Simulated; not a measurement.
# C3H2MgO at 2 levels of theory: results, times and hardware

C3H2MgO has 7 atoms, and is taken here as neutral and with spin multiplicity 1. A run at the r²SCAN-D4/def2-SVP level (84 basis functions) needed 1.7 s, on 1 thread of an Intel Xeon Platinum 8488C (Sapphire Rapids). Every run below took under ten seconds.

Neighbour distances include: Mg–O 2.07 Å, Mg–C 2.19 to 2.24 Å, C–O 1.24 Å, C–C 1.34 to 1.48 Å. Single points, computed with an electronic-structure code. Each run used 1 thread of an Intel Xeon Platinum 8488C (Sapphire Rapids).
- r²SCAN-D4 (def2-SVP, 84 functions; no search from other starts): 1.7 s; energy −390.35163 hartree
- HF (STO-3G, 31 functions): 0.18 s; energy −384.08829 hartree

No cost ratio is given, since the runs differ in settings.

The r²SCAN-D4/def2-SVP run was launched with `dft run input.yaml --threads 1 --pin off --max-ram 2610MiB --events-out events.jsonl --progress --plain --runs-dir runs`.

Times are wall-clock times, each measured once on a host shared with other jobs, which makes it rough. The times of the program are those of a development build of December 2026. Unless noted, its times include a search for a lower state from other starts. The results hold for the settings shown, and need not be converged.
